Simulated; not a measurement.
# Timings for CH8AlFSi2: PBE, CCSD(T) and more

CH8AlFSi2 (SMILES F[CH]([SiH3])[AlH][SiH3]) has 13 atoms, and is taken here as neutral and with spin multiplicity 1. A run at the CCSD(T)/def2-TZVPP level (300 basis functions) finished in 3.7 min, on 4 threads of an Arm Neoverse V2.

Neighbour distances include: Al–Si 2.46 Å, Si–C 1.89 Å, Al–C 1.98 Å, C–F 1.41 Å. Single points, computed with an electronic-structure code. Each one ran with 4 threads of an Arm Neoverse V2.

| Method | Basis | Energy (hartree) | Correlation energy (hartree) | HOMO–LUMO gap (eV) | Dipole (D) | Wall time | Notes |
| --- | --- | --- | --- | --- | --- | --- | --- |
| PBE-D4 | def2-TZVPP (300 functions) | −963.62908 | – | 3.40 | 1.01 | 3.2 s | also forces |
| r²SCAN-D4 | def2-TZVPP (300 functions) | −964.07072 | – | 3.88 | 1.09 | 6.0 s | also forces |
| B3LYP-D4 | def2-TZVPP (300 functions) | −964.31181 | – | 4.98 | 1.13 | 6.5 s | also forces |
| PBE0-D4 | def2-TZVPP (300 functions) | −963.71868 | – | 5.37 | – | 3.6 s |  |
| ωB97X-V | def2-TZVPP (300 functions) | −964.04522 | – | 9.53 | – | 9.0 s |  |
| B2PLYP | def2-TZVPP (300 functions) | −963.76090 | – | – | – | 6.5 s | 17 frozen orbitals |
| MP2 | def2-QZVPP (564 functions) | −962.63868 | −0.81137 | – | – | 26 s | 17 frozen orbitals |
| CCSD(T) | def2-TZVPP (300 functions) | −962.64457 | −0.84845 | – | – | 3.7 min | 17 frozen orbitals |

At the same numerical settings on the same kind of machine, r²SCAN-D4/def2-TZVPP took about 1.9 times as long as PBE-D4/def2-TZVPP, and B3LYP-D4/def2-TZVPP about 2.1 times. No ratio to PBE-D4/def2-TZVPP is drawn for the other higher levels, since the runs differ in settings.

The CCSD(T)/def2-TZVPP run was launched with `dft run in.yaml --threads 4 --pin off --events-out ev --progress --plain --max-ram 10444MiB`.

Times are wall-clock times, each measured once on a host shared with other jobs, which makes it rough. The times of the program are those of a development build of December 2026. Unless noted, its times include a search for a lower state from other starts. The results hold for the settings shown, and need not be converged.
